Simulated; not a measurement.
How long does CCSD(T) take for Si4H4O?

Si4H4O (SMILES O1[SiH]=[Si]=[SiH][SiH2]1) has 9 atoms, and is taken here as neutral and with spin multiplicity 1. A run at the CCSD(T)/def2-SVP level (106 basis functions) took 5.1 s, on 2 threads of an Intel Xeon 6975P-C (Granite Rapids).

Neighbour distances: Si–Si 2.24 to 2.35 Å, Si–O 1.66 to 1.70 Å, Si–H 1.49 Å. Single points, computed with an electronic-structure code. Hardware for each run: 2 threads of an Intel Xeon 6975P-C (Granite Rapids).

Method   Basis                       Energy (hartree)  Correlation energy (hartree)  HOMO–LUMO gap (eV)  Dipole (D)  Wall time  Notes
PBE0     def2-TZVPD (248 functions)  −1235.12120       –                             3.45                1.24        8.7 s      also forces
MP2      def2-TZVPP (255 functions)  −1233.68608       −0.69340                      –                   –           6.3 s      21 frozen orbitals
CCSD(T)  def2-SVP (106 functions)    −1233.10793       −0.62757                      –                   –           5.1 s      21 frozen orbitals

No ratio to PBE0/def2-TZVPD is drawn for MP2/def2-TZVPP or CCSD(T)/def2-SVP, since the runs differ in settings.

Another geometry was used too. Neighbour distances: Si–Si 2.26 to 2.28 Å, Si–O 1.64 to 1.65 Å, Si–H 1.46 to 1.49 Å. Single point, computed with an electronic-structure code. Settings: def2-SVP (106 functions); no search from other starts. r²SCAN-D4 took 1.2 s on 2 threads of an Intel Xeon 6975P-C (Granite Rapids). Result: energy −1235.01573 hartree, HOMO–LUMO gap 1.69 eV.

The CCSD(T)/def2-SVP run was launched with:
    dft run input.yaml --threads 2 --pin off --max-ram 4350MiB --events-out events.jsonl --progress --plain --runs-dir runs

Times are wall-clock times, each measured once on a host shared with other jobs, which makes it rough. The program was a development build of December 2026, and later builds may differ in speed. Unless noted, its times include a search for a lower state from other starts. The results hold for the settings shown, and need not be converged.
